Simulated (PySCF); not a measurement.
# How long does PBE0 take for C9H12Si?

C9H12Si (SMILES C#CC1=C[SiH](C(C)C)C=C1) has 22 atoms, and is taken here as neutral and with spin multiplicity 1. A run at the PBE0/def2-SVP level (204 basis functions) finished in 15 s in PySCF, on 1 thread of an Intel Xeon 6975P-C (Granite Rapids).

Neighbour distances: Si–C 1.88 to 1.91 Å, C–C 1.20 to 1.53 Å, Si–H 1.47 Å, C–H 1.05 to 1.09 Å. NMR calculation, run with PySCF 2.14.0 (with in-house routines). Settings: pcSseg-1 (237 functions); density fitting; continuum solvent, tetrahydrofuran. ωB97X-D took 47 s on 1 thread of an Intel Xeon 6975P-C (Granite Rapids). Result: mean C shielding 95.3 ppm, mean H shielding 28.76 ppm, HOMO–LUMO gap 8.24 eV.

The geometry is the same as above. Single point, computed with PySCF 2.14.0 (with in-house routines). Settings: def2-SVP (204 functions); density fitting; continuum solvent, tetrahydrofuran. PBE0 took 15 s on 1 thread of an Intel Xeon 6975P-C (Granite Rapids). Result: energy −638.68757 hartree, HOMO–LUMO gap 4.79 eV, dipole 1.19 D.

Each time is the wall time of a single run on a shared host, where other jobs can slow it. The results hold for the settings shown, and need not be converged.
